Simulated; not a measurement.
# The cost of calculations on CH9BGeSi

CH9BGeSi (SMILES [BH2][GeH2][SiH2]C) has 13 atoms, and is taken here as neutral and with spin multiplicity 1. A run at the CCSD(T)/def2-TZVPP level (278 basis functions) finished in 75 s, on 4 threads of an Intel Xeon 6975P-C (Granite Rapids). Every run below took under five minutes.

Neighbour distances include: Ge–Si 2.40 Å, B–Ge 2.04 Å, Si–C 1.88 Å, Ge–H 1.54 Å. Single points, run with an electronic-structure code. Each run used 4 threads of an Intel Xeon 6975P-C (Granite Rapids).

| Method | Basis | Energy (hartree) | Correlation energy (hartree) | HOMO–LUMO gap (eV) | Dipole (D) | Wall time | Notes |
| --- | --- | --- | --- | --- | --- | --- | --- |
| LDA | def2-TZVPP (278 functions) | −2429.81216 | – | 3.18 | – | 1.2 s |  |
| BLYP-D4 | def2-TZVPP (278 functions) | −2434.88521 | – | 3.34 | – | 1.9 s |  |
| B97M-V | def2-TZVPP (278 functions) | −2434.42200 | – | 3.81 | – | 7.0 s |  |
| r²SCAN-D4 | def2-TZVPP (278 functions) | −2434.78841 | – | 3.86 | 1.02 | 3.6 s | also forces |
| CAM-B3LYP-D4 | def2-TZVPP (278 functions) | −2434.95598 | – | 7.59 | – | 3.4 s |  |
| HSE06-D4 | def2-TZVPP (278 functions) | −2434.38755 | – | 4.52 | – | 3.2 s |  |
| PBE0-D4 | def2-TZVPP (278 functions) | −2434.39970 | – | 5.28 | – | 2.8 s |  |
| B2PLYP | def2-TZVPP (278 functions) | −2434.30330 | – | – | – | 5.5 s | 16 frozen orbitals |
| MP2 | def2-QZVPP (543 functions) | −2433.11916 | −0.96373 | – | – | 22 s | 16 frozen orbitals |
| RPA@PBE | def2-TZVPP (278 functions) | −2433.23801 | −1.20036 | – | – | 4.6 s | 16 frozen orbitals |
| CCSD(T) | def2-TZVPP (278 functions) | −2432.86009 | −0.75859 | – | – | 75 s | 16 frozen orbitals |

With matching settings and hardware, B2PLYP/def2-TZVPP took about 4.6 times as long as LDA/def2-TZVPP, RPA@PBE/def2-TZVPP about 3.8 times and CCSD(T)/def2-TZVPP about 63 times. No ratio to LDA/def2-TZVPP is drawn for r²SCAN-D4/def2-TZVPP or MP2/def2-QZVPP, since the runs differ in settings.

The CCSD(T)/def2-TZVPP run was launched with `dft run in.yaml --threads 4 --pin off --events-out ev --progress --plain --max-ram 10444MiB`.

Each time is the wall time of a single run on a shared host, where other jobs can slow it. The times of the program are those of a development build of December 2026. Unless noted, its times include a search for a lower state from other starts. The results hold for the settings shown, and need not be converged.
